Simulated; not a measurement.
# What PBE and RPA@PBE cost for Zr2Se4

Zr2Se4 has 6 atoms, and is taken here with a charge of −1 and with spin multiplicity 2. A run at the RPA@PBE/def2-SVPD level (232 basis functions) took 20 s, on 4 threads of an Intel Xeon Platinum 8488C (Sapphire Rapids), building on an earlier run.

Neighbour distances: Zr–Zr 2.81 Å, Zr–Se 2.41 to 2.68 Å. Single points, computed with an electronic-structure code. Settings: unrestricted. Hardware for each run: 4 threads of an Intel Xeon Platinum 8488C (Sapphire Rapids).

| Method | Basis | Energy (hartree) | Correlation energy (hartree) | Wall time | Notes |
| --- | --- | --- | --- | --- | --- |
| PBE-D4 | def2-SVP (190 functions) | −9698.16053 | – | 6.5 s | no search from other starts; core potential; started from an earlier run; also forces |
| r²SCAN-D4 | def2-SVP (190 functions) | −9699.59519 | – | 17 s | no search from other starts; core potential; started from an earlier run |
| HF | STO-3G (126 functions) | −16501.16660 | – | 5.5 s | no search from other starts |
| PBE0-D4 | def2-SVP (190 functions) | −9698.40478 | – | 24 s | core potential; started from an earlier run |
| MP2 | def2-SVPD (232 functions) | −9693.11605 | −1.48474 | 20 s | 36 frozen orbitals; no search from other starts; core potential; started from an earlier run |
| RPA@PBE | def2-SVPD (232 functions) | −9693.61719 | −2.10747 | 20 s | 36 frozen orbitals; no search from other starts; core potential; started from an earlier run |

No ratio to PBE-D4/def2-SVP is drawn for the higher levels, since the runs differ in settings.

The RPA@PBE/def2-SVPD run was launched with `dft run in.yaml --threads 4 --pin off --events-out ev --progress --plain --max-ram 4787MiB`.

Each time is the wall time of a single run on a host shared with other jobs, which makes it rough. The times of the program are those of a development build of December 2026. Unless noted, its times include a search for a lower state from other starts. The results hold for the settings shown, and need not be converged.
